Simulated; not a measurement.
# Timings for GaGeNH5Cl: HF and r²SCAN

GaGeNH5Cl (SMILES [NH3+][GeH-][GaH][Cl]) has 9 atoms, and is taken here as neutral and with spin multiplicity 1. A run at the r²SCAN-D4/def2-SVP level (121 basis functions) finished in 1.5 s, on 2 threads of an Intel Xeon 6975P-C (Granite Rapids).

Neighbour distances include: Ga–Ge 2.52 Å, Ga–Cl 2.20 Å, Ge–N 2.17 Å, Ge–H 1.62 Å. Single points, run with an electronic-structure code. Hardware for each run: 2 threads of an Intel Xeon 6975P-C (Granite Rapids).
- r²SCAN-D4 (def2-SVP, 121 functions; no search from other starts): 1.5 s; energy −4519.11430 hartree, HOMO–LUMO gap 3.63 eV
- HF (STO-3G, 55 functions): 0.80 s; energy −4463.88756 hartree

No ratio is drawn from the two times, since the runs differ in settings.

The r²SCAN-D4/def2-SVP run was launched with `dft run input.yaml --threads 2 --pin off --max-ram 4350MiB --events-out events.jsonl --progress --plain --runs-dir runs`.

Each time is the wall time of a single run on a host shared with other jobs, which makes it rough. The times of the program are those of a development build of December 2026. Unless noted, its times include a search for a lower state from other starts. The results hold for the settings shown, and need not be converged.
